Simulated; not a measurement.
C4H8AlN at 2 levels of theory: results, times and hardware

C4H8AlN has 14 atoms, and is taken here as neutral and with spin multiplicity 1. A run at the r²SCAN-D4/def2-SVP level (128 basis functions) needed 1.6 s, on 2 threads of an Intel Xeon 6975P-C (Granite Rapids). Every run below took under ten seconds.

Neighbour distances include: Al–N 2.01 Å, Al–C 1.98 to 2.02 Å, C–N 1.53 Å, C–C 1.20 to 1.43 Å. Single points, run with an electronic-structure code. Each one ran with 2 threads of an Intel Xeon 6975P-C (Granite Rapids).

Method     Basis                     Energy (hartree)  HOMO–LUMO gap (eV)  Wall time  Notes
r²SCAN-D4  def2-SVP (128 functions)  −453.95856        5.42                1.6 s      no search from other starts
HF         STO-3G (42 functions)     −446.96192        –                   0.20 s

No ratio is drawn from the two times, since the runs differ in settings.

The r²SCAN-D4/def2-SVP run was launched with:
    dft run input.yaml --threads 2 --pin off --max-ram 5220MiB --events-out events.jsonl --progress --plain --runs-dir runs

Each time is the wall time of a single run on a shared host, where other jobs can slow it. The times of the program are those of a development build of December 2026. Unless noted, its times include a search for a lower state from other starts. Results belong to these settings; their convergence is not shown here.
